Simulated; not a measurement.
# What PBE and CCSD(T) cost for C6H10

C6H10 has 16 atoms, and is taken here as neutral and with spin multiplicity 1. A run at the CCSD(T)/def2-SVP level (134 basis functions) finished in 3.3 s, on 8 threads of an Arm Neoverse V2. Every run below took under ten seconds.

Neighbour distances: C–C 1.47 to 1.53 Å, C–H 1.10 to 1.12 Å. Single points, computed with an electronic-structure code. Settings: def2-SVP (134 functions). Each run used 8 threads of an Arm Neoverse V2.

| Method | Energy (hartree) | Correlation energy (hartree) | Wall time | Notes |
| --- | --- | --- | --- | --- |
| BLYP | −234.21253 | – | 0.66 s |  |
| PBE | −234.03132 | – | 0.66 s |  |
| r²SCAN | −234.20918 | – | 1.2 s |  |
| HF | −232.74419 | – | 0.48 s |  |
| B3LYP | −234.36463 | – | 0.68 s |  |
| PBE0-D4 | −234.08815 | – | 0.66 s |  |
| ωB97M-V | −234.23089 | – | 3.0 s |  |
| B2PLYP | −234.07724 | – | 1.3 s | 6 frozen orbitals |
| MP2 | −233.55474 | −0.81054 | 0.58 s | 6 frozen orbitals |
| RPA@PBE | −234.06321 | −1.36593 | 1.8 s | 6 frozen orbitals |
| CCSD(T) | −233.65981 | −0.91560 | 3.3 s | 6 frozen orbitals |

At the same numerical settings on the same kind of machine, ωB97M-V took about 2.4 times as long as r²SCAN, and B2PLYP about as long. No ratio to r²SCAN is drawn for the other higher levels, because of different settings, searches for a lower state or a very short run. MP2 gives 89 % of the correlation energy of CCSD(T).

The CCSD(T) run was launched with `dft run job.yaml --threads 8 --pin off --max-ram 17400MiB --events-out events.jsonl --progress --plain --runs-dir runs`.

Times are wall-clock times, each measured once on a shared host, where other jobs can slow it. The program was a development build of December 2026, and later builds may differ in speed. Unless noted, its times include a search for a lower state from other starts. The results hold for the settings shown, and need not be converged.
